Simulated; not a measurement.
What PBEsol and HSE06 cost for In13Al3As16

The system is a periodic cell of composition In13Al3As16. A run at the HSE06 level (128 atoms, 1×1×1 k mesh) took 4.7 min, on one NVIDIA GB300 GPU and 8 threads of an Arm Neoverse V2.

Cell: 128 atoms, space group P1, edges of 16.985 Å, angles of 60°, 27.07 Å³ per atom. Single point with forces, populations and analysis of states, computed with an electronic-structure code. Settings: plane waves to 420 eV with PAW; a 1×1×1 k mesh; no spin polarisation. HSE06 took 4.7 min on one NVIDIA GB300 GPU and 8 threads of an Arm Neoverse V2. Result: gap 0.86 eV, largest force 0.089 eV/Å.

Starting cell: 128 atoms, space group P1, edges of 16.996 Å, angles of 60°, 27.12 Å³ per atom. Relaxation of the atoms and part of the cell, computed with an electronic-structure code. Further output: populations. Settings: plane waves to 420 eV with PAW; a 1×1×1 shifted k mesh; no spin polarisation. PBEsol took 18 s on one NVIDIA GB300 GPU and 8 threads of an Arm Neoverse V2. Result: relaxed volume 27.07 Å³/atom, gap 1.19 eV.

The HSE06 run was launched with:
    dft run in.yaml --threads 8 --pin off --max-ram 118750MiB --runs-dir r --events-out ev --progress --plain --backend cuda --devices 0,

Each time is the wall time of a single run on a host shared with other jobs, which makes it rough. Other jobs may have used the GPU too. The program was a development build of December 2026, and later builds may differ in speed. Gaps are read on the k mesh, which can miss the band edges. The results hold for the settings shown, and need not be converged.
